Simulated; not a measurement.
What PBE and RPA@PBE cost for TiB

TiB has 2 atoms, and is taken here with a charge of +1 and with spin multiplicity 3, which need not be its ground state. A run at the RPA@PBE/def2-TZVPP level (95 basis functions) finished in 96 s, on one NVIDIA H100 GPU and 2 threads of an AMD EPYC 7R13 (Zen 3). Every run below took under five minutes.

Neighbour distances: Ti–B 2.10 Å. Single points, computed with an electronic-structure code. Settings: def2-TZVPP (95 functions); unrestricted.

Method   Energy (hartree)  Correlation energy (hartree)  Wall time  Hardware                                            Notes
LDA      −871.49704        –                             10 s       1 × NVIDIA H100 + 2 threads, AMD EPYC 7R13 (Zen 3)
PBE      −873.57841        –                             2.2 min    1 × NVIDIA H100 + 2 threads, AMD EPYC 7R13 (Zen 3)
r²SCAN   −873.79854        –                             2.1 min    1 × NVIDIA H100 + 2 threads, AMD EPYC 7R13 (Zen 3)
HF       −872.72428        –                             47 s       1 thread, AMD EPYC 7R13 (Zen 3)
B3LYP    −873.85972        –                             31 s       1 × NVIDIA H100 + 2 threads, AMD EPYC 7R13 (Zen 3)
PBE0     −873.60500        –                             50 s       1 × NVIDIA H100 + 2 threads, AMD EPYC 7R13 (Zen 3)
ωB97M-V  −873.76811        –                             96 s       1 × NVIDIA H100 + 2 threads, AMD EPYC 7R13 (Zen 3)
B2PLYP   −873.56003        –                             55 s       1 × NVIDIA H100 + 2 threads, AMD EPYC 7R13 (Zen 3)  10 frozen orbitals
RPA@PBE  −872.95638        −0.29169                      96 s       1 × NVIDIA H100 + 2 threads, AMD EPYC 7R13 (Zen 3)  10 frozen orbitals

No ratio to PBE is drawn for the higher levels, because of searches for a lower state. ⟨S²⟩ of the unrestricted determinant reaches 3.03, against 2.00 for a pure spin state.

The RPA@PBE run was launched with:
    dft run in.yaml --threads 2 --pin off --events-out ev --progress --plain --max-ram 16896MiB --backend cuda --devices 0, --max-vram 18GiB

Each time is the wall time of a single run on a shared host, where other jobs can slow it. Other jobs may have used the GPU too. The program was a development build of December 2026, and later builds may differ in speed. Unless noted, its times include a search for a lower state from other starts. Results belong to these settings; their convergence is not shown here.
